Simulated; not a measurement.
# What HF and r²SCAN cost for AlBSi2H5F

AlBSi2H5F has 10 atoms, and is taken here as neutral and with spin multiplicity 1. A run at the r²SCAN-D4/def2-SVP level (107 basis functions) needed 1.4 s, on 2 threads of an Intel Xeon 6975P-C (Granite Rapids). Every run below took under ten seconds.

Neighbour distances include: Si–Si 2.20 Å, Al–Si 2.87 Å, Al–F 1.67 Å, B–Si 2.00 Å. Single points, run with an electronic-structure code. Hardware for each run: 2 threads of an Intel Xeon 6975P-C (Granite Rapids).
- r²SCAN-D4 (def2-SVP, 107 functions; no search from other starts): 1.4 s; energy −948.51342 hartree
- HF (STO-3G, 42 functions): 0.24 s; energy −935.34586 hartree

No ratio is drawn from the two times, since the runs differ in settings.

The r²SCAN-D4/def2-SVP run was launched with `dft run input.yaml --threads 2 --pin off --max-ram 4350MiB --events-out events.jsonl --progress --plain --runs-dir runs`.

Times are wall-clock times, each measured once on a host shared with other jobs, which makes it rough. The times of the program are those of a development build of December 2026. Unless noted, its times include a search for a lower state from other starts. Results belong to these settings; their convergence is not shown here.
